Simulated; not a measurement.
# What PBE and B3LYP cost for Si7

Si7 has 7 atoms, and is taken here as neutral and with spin multiplicity 1. A run at the B3LYP-D4/def2-TZVP level (259 basis functions) needed 7.5 s, on 4 threads of an Arm Neoverse V1, building on an earlier run. Every run below took under ten seconds.

Neighbour distances: Si–Si 2.40 to 2.65 Å. Single points, computed with an electronic-structure code. Settings: def2-TZVP (259 functions); no search from other starts. Each run used 4 threads of an Arm Neoverse V1.
- PBE-D4 (started from an earlier run): 4.1 s; energy −2025.51957 hartree, HOMO–LUMO gap 1.11 eV
- B3LYP-D4 (started from an earlier run): 7.5 s; energy −2026.60524 hartree, HOMO–LUMO gap 2.24 eV
- PBE0-D4: 7.0 s; energy −2025.67104 hartree, HOMO–LUMO gap 2.51 eV

No ratio to PBE-D4 is drawn for B3LYP-D4 or PBE0-D4, because of different settings or a start from an earlier run.

The B3LYP-D4 run was launched with `dft run in.yaml --threads 4 --pin off --events-out ev --progress --plain --max-ram 4787MiB`.

Times are wall-clock times, each measured once on a host shared with other jobs, which makes it rough. The program was a development build of December 2026, and later builds may differ in speed. Results belong to these settings; their convergence is not shown here.
